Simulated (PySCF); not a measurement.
Timings for C12H30S2Si2: KT3 and PBE0

C12H30S2Si2 (SMILES CC(C)(C)S[Si](C)(C)[Si](C)(C)SC(C)(C)C) has 46 atoms, and is taken here as neutral and with spin multiplicity 1. An NMR calculation at the PBE0/pcSseg-2 level (1024 basis functions) finished in 1.9 min in PySCF, on 4 threads of an Arm Neoverse V1. Every run below took under five minutes.

Neighbour distances include: Si–S 2.16 Å, Si–Si 2.35 Å, C–S 1.86 Å, Si–C 1.88 to 1.89 Å. NMR calculations, computed with PySCF 2.14.0 (with in-house routines). Settings: pcSseg-2 (1024 functions); density fitting. Hardware for each run: 4 threads of an Arm Neoverse V1.

Method  Mean C shielding (ppm)  Mean H shielding (ppm)  HOMO–LUMO gap (eV)  Wall time
KT3     153.0                   30.33                   4.44                50 s
PBE0    156.0                   30.25                   6.40                1.9 min

No ratio is drawn from the two times, since the runs differ in settings.

Each time is the wall time of a single run on a shared host, where other jobs can slow it. Results belong to these settings; their convergence is not shown here.
